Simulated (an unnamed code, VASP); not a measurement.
# How long does G₀W₀@PBE take for CsCaF3?

The system is a crystal of composition CsCaF3. A run at the G₀W₀@PBE level (5 atoms, 4×4×4 k mesh) took 6.8 s in the unnamed code, on one NVIDIA H100 GPU and 2 threads of an AMD EPYC 7R13 (Zen 3).

Cell: 5 atoms, space group Pm-3m, edges of 4.521 Å, angles of 90°, 18.48 Å³ per atom. Single points, run with the unnamed code. Settings: a 4×4×4 k mesh; no spin polarisation.

| Method | Basis | Gap (eV) | Pressure (GPa) | Wall time | Hardware | Notes |
| --- | --- | --- | --- | --- | --- | --- |
| PBE | PAW, 420 eV | 7.18 | 2.0 | 0.45 s | 8 threads, Arm Neoverse V1 | also forces and stress |
| r²SCAN | PAW, 500 eV | 8.03 | −0.1 | 4.7 s | 1 thread, Arm Neoverse V2 | also forces and stress |
| HSE06 | PAW, 420 eV | 9.22 | 0.9 | 16 s | 1 × NVIDIA H100 + 2 threads, AMD EPYC 7R13 (Zen 3) | also forces, stress and bands on a path |
| PBE0 | PAW, 420 eV | 9.98 | 0.8 | 53 s | 1 × NVIDIA H100 + 2 threads, AMD EPYC 7R13 (Zen 3) | also forces, stress and bands on a path |
| G₀W₀@HSE06 | PAW, 420 eV | 11.10 | – | 16 s | 1 × NVIDIA H100 + 2 threads, AMD EPYC 7R13 (Zen 3) | 209 empty bands; screening to 100 eV; contour deformation |
| G₀W₀@PBE | PAW, 420 eV | 10.31 | – | 6.8 s | 1 × NVIDIA H100 + 2 threads, AMD EPYC 7R13 (Zen 3) | 464 empty bands; screening to 170 eV; contour deformation |
| G₀W₀@PBEsol | PAW, 420 eV | 10.34 | – | 30 s | 1 × NVIDIA H100 + 2 threads, AMD EPYC 7R13 (Zen 3) | 464 empty bands; screening to 170 eV; contour deformation |

No ratio to PBE is drawn for the higher levels, since the runs differ in hardware and settings. The gap is 2.04 eV wider with HSE06 than with PBE. The 11.10 eV of G₀W₀@HSE06 is a quasiparticle gap; its starting point has 9.23 eV. A busy host probably lengthened the run of G₀W₀@PBEsol.

The cell is the same as above. Single points, computed with VASP 6.6.1. Settings: no spin polarisation.

| Method | Basis | k mesh | Gap (eV) | Pressure (GPa) | Hardware | Notes |
| --- | --- | --- | --- | --- | --- | --- |
| PBE | PAW (Ca_sv, Cs_sv, F), 520 eV | 4×4×4 | 7.15 | 2.2 | 1 MPI rank, Intel Xeon Platinum 8259CL (Cascade Lake) | also fields on a grid |
| r²SCAN | PAW (Ca_sv, Cs_sv, F), 660 eV | 4×4×4 | 8.01 | 0.1 | 1 MPI rank, AMD EPYC (Zen 5) | also fields on a grid |
| HSE06 | PAW (Ca_sv, Cs_sv, F), 520 eV | 4×4×4 | 9.20 | 1.1 | 1 MPI rank, Intel Xeon Platinum 8259CL (Cascade Lake) | also fields on a grid |
| evGW₀@LDA | PAW (Ca_sv_GW, Cs_sv_GW, F_GW), 500 eV | 2×2×2 | 11.00 | – | 4 MPI ranks, Intel Xeon Platinum 8488C (Sapphire Rapids) | 296 bands; screening to 120 eV; 4 iterations; PRECFOCK = Fast |

From PBE to HSE06 the gap goes from 7.15 to 9.20 eV. The 11.00 eV of evGW₀@LDA is a quasiparticle gap; its starting point has 6.82 eV.

The starting cell is the same as above. Relaxations of cell and atoms, run with the unnamed code. Settings: a 6×6×6 k mesh; no spin polarisation.

| Method | Basis | Relaxed volume (Å³/atom) | Gap (eV) | Wall time | Hardware | Notes |
| --- | --- | --- | --- | --- | --- | --- |
| PBE | PAW, 420 eV | 19.20 | 6.93 | 2.5 s | 2 threads, AMD EPYC 9R45 (Zen 5) |  |
| r²SCAN | PAW, 500 eV | 18.44 | 8.05 | 23 s | 1 thread, Arm Neoverse V2 | also fields on a grid |

No cost ratio is given, since the runs differ in hardware and settings.

The r²SCAN (unnamed code, relaxation) run was launched with `dft run input.yaml --threads 1 --pin off --max-ram 2560MiB --backend cpu --events-out ev --progress --plain --runs-dir out`.

Each time is the wall time of a single run on a shared host, where other jobs can slow it. Other jobs may have used the GPU too. The unnamed code was a development build of December 2026, and later builds may differ in speed. Gaps are read on the k mesh, which can miss the band edges. The results hold for the settings shown, and need not be converged.
